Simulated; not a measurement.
# How long does PBE0 take for In2As2?

In2As2 has 4 atoms, and is taken here with a charge of +1 and with spin multiplicity 2. A run at the PBE0-D4/def2-TZVP level (196 basis functions) finished in 25 s, on 4 threads of an Arm Neoverse V1.

Neighbour distances: In–As 2.88 Å, As–As 2.32 Å. Single points, run with an electronic-structure code. Settings: def2-TZVP (196 functions); unrestricted; no search from other starts; core potential. Hardware for each run: 4 threads of an Arm Neoverse V1.

| Method | Energy (hartree) | Wall time | Notes |
| --- | --- | --- | --- |
| PBE-D4 | −4851.23723 | 7.5 s | started from an earlier run |
| r²SCAN-D4 | −4852.00053 | 28 s | started from an earlier run |
| PBE0-D4 | −4851.34290 | 25 s |  |

No ratio to PBE-D4 is drawn for r²SCAN-D4 or PBE0-D4, because of different settings or a start from an earlier run.

The PBE0-D4 run was launched with `dft run in.yaml --threads 4 --pin off --events-out ev --progress --plain --max-ram 4787MiB`.

Times are wall-clock times, each measured once on a host shared with other jobs, which makes it rough. The times of the program are those of a development build of December 2026. Results belong to these settings; their convergence is not shown here.
